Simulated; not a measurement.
# The cost of calculations on Ba8Hf8CO23

The system is a supercell of composition Ba8Hf8CO23 with a charge of −2 per cell. A run at the HSE06 level (40 atoms, 1×1×1 shifted k mesh) finished in 11 s, on one NVIDIA GB200 GPU and 8 threads of an Arm Neoverse V2. Every run below took under a minute.

Cell: 40 atoms, edges of 8.315 Å, angles of 90°, 14.37 Å³ per atom. Single points with forces, populations and analysis of states, computed with an electronic-structure code. Settings: a 1×1×1 shifted k mesh; no spin polarisation; symmetry off.
- PBE (plane waves to 420 eV with PAW): 34 s on 2 threads of an AMD EPYC 7R13 (Zen 3); gap 2.11 eV, largest force 0.133 eV/Å
- r²SCAN (plane waves to 500 eV with PAW): 3.9 s on one NVIDIA GB200 GPU and 8 threads of an Arm Neoverse V2; gap 2.47 eV, largest force 0.205 eV/Å
- HSE06 (plane waves to 420 eV with PAW): 11 s on one NVIDIA GB200 GPU and 8 threads of an Arm Neoverse V2; gap 3.23 eV, largest force 0.149 eV/Å

No ratio to PBE is drawn for r²SCAN or HSE06, since the runs differ in hardware or settings. From PBE to HSE06 the gap goes from 2.11 to 3.23 eV.

The HSE06 run was launched with `dft run in.yaml --threads 8 --pin off --max-ram 118750MiB --runs-dir r --events-out ev --progress --plain --backend cuda --devices 0, --max-vram 170GiB`.

Each time is the wall time of a single run on a host shared with other jobs, which makes it rough. Other jobs may have used the GPU too. The program was a development build of December 2026, and later builds may differ in speed. Gaps lie between the cell's highest filled and lowest empty level on the k mesh. The 1×1×1 mesh is coarse, and a denser one would cost more. The results hold for the settings shown, and need not be converged.
